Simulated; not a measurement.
# What PBE and PBE0 cost for CuP3H9

CuP3H9 has 13 atoms, and is taken here as neutral and with spin multiplicity 2. A run at the PBE0-D4/def2-TZVP level (210 basis functions) finished in 16 s, on 4 threads of an Arm Neoverse N1.

Neighbour distances: Cu–P 2.31 to 2.32 Å, P–H 1.42 Å. Single points, run with an electronic-structure code. Settings: def2-TZVP (210 functions); unrestricted; no search from other starts. Each one ran with 4 threads of an Arm Neoverse N1.

| Method | Energy (hartree) | Wall time | Notes |
| --- | --- | --- | --- |
| PBE-D4 | −2669.25980 | 8.0 s | started from an earlier run |
| revPBE-D4 | −2669.72230 | 7.5 s | started from an earlier run |
| PBE0-D4 | −2669.34270 | 16 s |  |

No ratio to PBE-D4 is drawn for PBE0-D4, since the runs differ in settings.

The PBE0-D4 run was launched with `dft run in.yaml --threads 4 --pin off --events-out ev --progress --plain --max-ram 8704MiB`.

Each time is the wall time of a single run on a host shared with other jobs, which makes it rough. The program was a development build of December 2026, and later builds may differ in speed. Results belong to these settings; their convergence is not shown here.
